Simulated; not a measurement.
# What PBE and HSE06 cost for Hf7CuO16

The system is a supercell of composition Hf7CuO16 with a charge of −3 per cell. A run at the HSE06 level (24 atoms, 1×1×1 shifted k mesh) finished in 16 s, on 8 threads of an Intel Xeon Platinum 8559C (Emerald Rapids), building on an earlier run. Every run below took under a minute.

Cell: 24 atoms, edges of 7.471, 6.784 and 7.336 Å, angles of 63.8°, 65.7° and 61.7°, 11.83 Å³ per atom. Single points with forces, run with an electronic-structure code. Settings: a 1×1×1 shifted k mesh; no spin polarisation. Each run used 8 threads of an Intel Xeon Platinum 8559C (Emerald Rapids).
- PBE (plane waves to 550 eV with PAW (an earlier set)): 5.0 s; gap 1.99 eV, largest force 0.033 eV/Å
- r²SCAN (plane waves to 500 eV with PAW (an earlier set)): 3.9 s; gap 2.18 eV, largest force 0.190 eV/Å
- HSE06 (plane waves to 420 eV with PAW (an earlier set); started from an earlier run; also populations and analysis of states): 16 s; gap 3.75 eV, largest force 0.464 eV/Å

No ratio to PBE is drawn for r²SCAN or HSE06, since the runs differ in settings.

The HSE06 run was launched with `dft run input.yaml --threads 8 --pin off --max-ram 18841MiB --backend cpu --events-out ev --progress --plain --runs-dir out`.

Times are wall-clock times, each measured once on a host shared with other jobs, which makes it rough. The program was a development build of December 2026, and later builds may differ in speed. Gaps lie between the cell's highest filled and lowest empty level on the k mesh. The 1×1×1 mesh is coarse, and a denser one would cost more. The results hold for the settings shown, and need not be converged.
